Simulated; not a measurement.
LiO: results and run times by method

LiO has 2 atoms, and is taken here with a charge of +1 and with spin multiplicity 3, which need not be its ground state. A run at the CCSD(T)/def2-QZVPP level (92 basis functions) needed 4.2 s, on 4 threads of an Arm Neoverse V2. Every run below took under a minute.

Neighbour distances: Li–O 1.68 Å. Single points, computed with an electronic-structure code.

Method     Basis                      Energy (hartree)  Correlation energy (hartree)  Wall time  Hardware                         Notes
PBE        cc-pVDZ (28 functions)     −82.24188         –                             0.94 s     1 thread, AMD EPYC 7B13 (Zen 3)  unrestricted
r²SCAN     cc-pVDZ (28 functions)     −82.31325         –                             1.6 s      1 thread, AMD EPYC 7B13 (Zen 3)  unrestricted; also forces
HF         cc-pVDZ (28 functions)     −82.02701         –                             0.18 s     1 thread, AMD EPYC 7B13 (Zen 3)  unrestricted
B3LYP      cc-pVDZ (28 functions)     −82.35868         –                             0.79 s     1 thread, AMD EPYC 7B13 (Zen 3)  unrestricted
CAM-B3LYP  cc-pVDZ (28 functions)     −82.31625         –                             0.97 s     1 thread, AMD EPYC 7B13 (Zen 3)  unrestricted
HSE06      cc-pVDZ (28 functions)     −82.25390         –                             0.97 s     1 thread, AMD EPYC 7B13 (Zen 3)  unrestricted
B2PLYP     cc-pVDZ (28 functions)     −82.28587         –                             0.76 s     1 thread, AMD EPYC 7B13 (Zen 3)  2 frozen orbitals; unrestricted
RPA@PBE    cc-pVDZ (28 functions)     −82.21620         −0.19333                      1.8 s      1 thread, AMD EPYC 7B13 (Zen 3)  2 frozen orbitals; unrestricted
BCCD       cc-pVDZ (28 functions)     −82.14515         −0.11814                      0.69 s     1 thread, AMD EPYC 7B13 (Zen 3)  2 frozen orbitals; unrestricted
CCSD(T)    cc-pVDZ (28 functions)     −82.14619         −0.11918                      0.97 s     1 thread, AMD EPYC 7B13 (Zen 3)  2 frozen orbitals; unrestricted; also forces
CCSD(T)    def2-QZVPP (92 functions)  −82.23276         −0.17389                      4.2 s      4 threads, Arm Neoverse V2       2 frozen orbitals; unrestricted
CCSDT(Q)   cc-pVDZ (28 functions)     −82.14641         −0.11939                      2.9 s      1 thread, AMD EPYC 7B13 (Zen 3)  2 frozen orbitals; unrestricted
full CI    cc-pVDZ (28 functions)     −82.14633         –                             11 s       1 thread, AMD EPYC 7B13 (Zen 3)  2 frozen orbitals; restricted open-shell

No ratio to PBE/cc-pVDZ is drawn for the higher levels, because of different hardware or settings or searches for a lower state. CCSDT(Q)/cc-pVDZ lies 0.22 millihartree below CCSD(T)/cc-pVDZ.

The CCSD(T)/def2-QZVPP run was launched with:
    dft run in.yaml --threads 4 --pin off --events-out ev --progress --plain --max-ram 9574MiB

Times are wall-clock times, each measured once on a shared host, where other jobs can slow it. The program was a development build of December 2026, and later builds may differ in speed. Unless noted, its times include a search for a lower state from other starts. Results belong to these settings; their convergence is not shown here.
